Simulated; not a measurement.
# NbTe2 at 10 levels of theory: results, times and hardware

NbTe2 has 3 atoms, and is taken here as neutral and with spin multiplicity 4, which need not be its ground state. A run at the CCSD(T)/def2-SVP level (83 basis functions) finished in 20 s, on 2 threads of an Arm Neoverse V1, building on an earlier run. Every run below took under a minute.

Neighbour distances: Te–Te 2.71 Å, Nb–Te 2.68 Å. Single points, computed with an electronic-structure code. Settings: unrestricted; no search from other starts. Each one ran with 2 threads of an Arm Neoverse V1.

| Method | Basis | Energy (hartree) | Correlation energy (hartree) | Wall time | Notes |
| --- | --- | --- | --- | --- | --- |
| LDA | def2-TZVP (140 functions) | −592.14726 | – | 2.9 s | core potential; started from an earlier run |
| PBE-D4 | def2-TZVP (140 functions) | −593.05135 | – | 6.5 s | core potential; started from an earlier run |
| r²SCAN-D4 | def2-TZVP (140 functions) | −593.27786 | – | 15 s | core potential; started from an earlier run |
| HF | STO-3G (81 functions) | −16810.35255 | – | 21 s |  |
| HSE06-D4 | def2-TZVP (140 functions) | −593.04787 | – | 9.5 s | core potential; started from an earlier run |
| PBE0-D4 | def2-TZVP (140 functions) | −593.05115 | – | 11 s | core potential; started from an earlier run |
| PBE-QIDH | def2-TZVP (140 functions) | −592.62815 | – | 19 s | 8 frozen orbitals; core potential; started from an earlier run |
| MP2 | def2-TZVP (140 functions) | −591.63345 | −1.20600 | 11 s | 8 frozen orbitals; core potential; started from an earlier run |
| RPA@PBE | def2-TZVP (140 functions) | −591.96795 | −1.60328 | 11 s | 8 frozen orbitals; core potential; started from an earlier run |
| CCSD(T) | def2-SVP (83 functions) | −590.88156 | −0.49181 | 20 s | 8 frozen orbitals; core potential; started from an earlier run |

No ratio to PBE-D4/def2-TZVP is drawn for the higher levels, because of different settings or a start from an earlier run. ⟨S²⟩ of the unrestricted determinant reaches 3.99, against 3.75 for a pure spin state.

The CCSD(T)/def2-SVP run was launched with `dft run in.yaml --threads 2 --pin off --events-out ev --progress --plain --max-ram 4352MiB`.

Each time is the wall time of a single run on a host shared with other jobs, which makes it rough. The times of the program are those of a development build of December 2026. Results belong to these settings; their convergence is not shown here.
